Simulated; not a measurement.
# How long does CCSD(T) take for CH3NSSi?

CH3NSSi has 7 atoms, and is taken here as neutral and with spin multiplicity 1. A run at the CCSD(T)/def2-TZVPP level (188 basis functions) took 43 s, on 2 threads of an Arm Neoverse V1. Every run below took under a minute.

Neighbour distances include: Si–S 2.11 Å, C–N 1.16 Å, S–H 1.35 Å, Si–H 1.53 Å. No bond of normal length joins CHN and SiH2S, which come within 2.37 Å. Single points, computed with an electronic-structure code. Settings: def2-TZVPP (188 functions). Each run used 2 threads of an Arm Neoverse V1.
- PBE-D4: 1.8 s; energy −781.89956 hartree
- r²SCAN-D4: 3.7 s; energy −782.21603 hartree
- B3LYP-D4: 2.1 s; energy −782.38186 hartree
- PBE0-D4: 2.6 s; energy −781.95621 hartree, HOMO–LUMO gap 4.35 eV
- ωB97M-V: 8.0 s; energy −782.26037 hartree
- CCSD(T) (12 frozen orbitals): 43 s; energy −781.22332 hartree, correlation energy −0.69610 hartree

With matching settings and hardware, r²SCAN-D4 took about 2.0 times as long as PBE-D4, ωB97M-V about 4.5 times and CCSD(T) about 24 times.

The CCSD(T) run was launched with `dft run in.yaml --threads 2 --pin off --events-out ev --progress --plain --max-ram 4352MiB`.

Times are wall-clock times, each measured once on a host shared with other jobs, which makes it rough. The times of the program are those of a development build of December 2026. Unless noted, its times include a search for a lower state from other starts. Results belong to these settings; their convergence is not shown here.
